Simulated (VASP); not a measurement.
How long does r²SCAN take for MoH3?

The system is a crystal of composition MoH3. A run at the r²SCAN level (4 atoms, 12×12×10 k mesh) needed 90 s in VASP, with 1 MPI rank on an Intel Xeon. Every run below took under five minutes.

Cell: 4 atoms, space group P-6m2, edges of 2.881, 2.881 and 3.868 Å, angles of 90°, 90° and 120°, 6.95 Å³ per atom. Single points with forces and stress, computed with VASP 6.6.1. Settings: a 12×12×10 k mesh; no spin polarisation.

Method  Basis                   Gap (eV)  Pressure (GPa)  Largest force (eV/Å)  Wall time  Hardware                                               Notes
PBE     PAW (H, Mo_sv), 520 eV  none      0.1             0.007                 57 s       1 MPI rank, Intel Xeon Platinum 8259CL (Cascade Lake)  also fields on a grid
r²SCAN  PAW (H, Mo_sv), 550 eV  none      −2.0            0.114                 90 s       1 MPI rank, Intel Xeon

No ratio is drawn from the two times, since the runs differ in hardware and settings. The time of r²SCAN includes a first step with PBE, which took 18 s.

Each step of the r²SCAN run was launched with:
    mpirun -np 1 vasp_std > vasp.out

Times are wall-clock times, each measured once on a host shared with other jobs, which makes it rough. Results belong to these settings; their convergence is not shown here.
